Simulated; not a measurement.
What HF and CCSD(T) cost for NbSClF2

NbSClF2 (SMILES [F][Nb]([F])(=[S])[Cl]) has 5 atoms, and is taken here as neutral and with spin multiplicity 1. A run at the CCSD(T)/def2-mTZVP level (115 basis functions) needed 28 s, on 1 thread of an Intel Xeon Platinum 8488C (Sapphire Rapids). Every run below took under a minute.

Neighbour distances: Nb–Cl 2.27 Å, Nb–S 2.12 Å, Nb–F 1.85 Å. Single points, computed with an electronic-structure code. Settings: def2-mTZVP (115 functions); core potential. Each one ran with 1 thread of an Intel Xeon Platinum 8488C (Sapphire Rapids).

Method   Energy (hartree)  Correlation energy (hartree)  HOMO–LUMO gap (eV)  Wall time  Notes
HF       −1112.57589       –                             11.30               1.9 s
CCSD(T)  −1113.60568       −1.02979                      –                   28 s       12 frozen orbitals

With matching settings and hardware, CCSD(T) took about 14 times as long as HF.

The CCSD(T) run was launched with:
    dft run run.yaml --threads 1 --pin off --max-ram 2610MiB --events-out events.jsonl --progress --plain --runs-dir runs

Each time is the wall time of a single run on a host shared with other jobs, which makes it rough. The program was a development build of December 2026, and later builds may differ in speed. Unless noted, its times include a search for a lower state from other starts. Results belong to these settings; their convergence is not shown here.
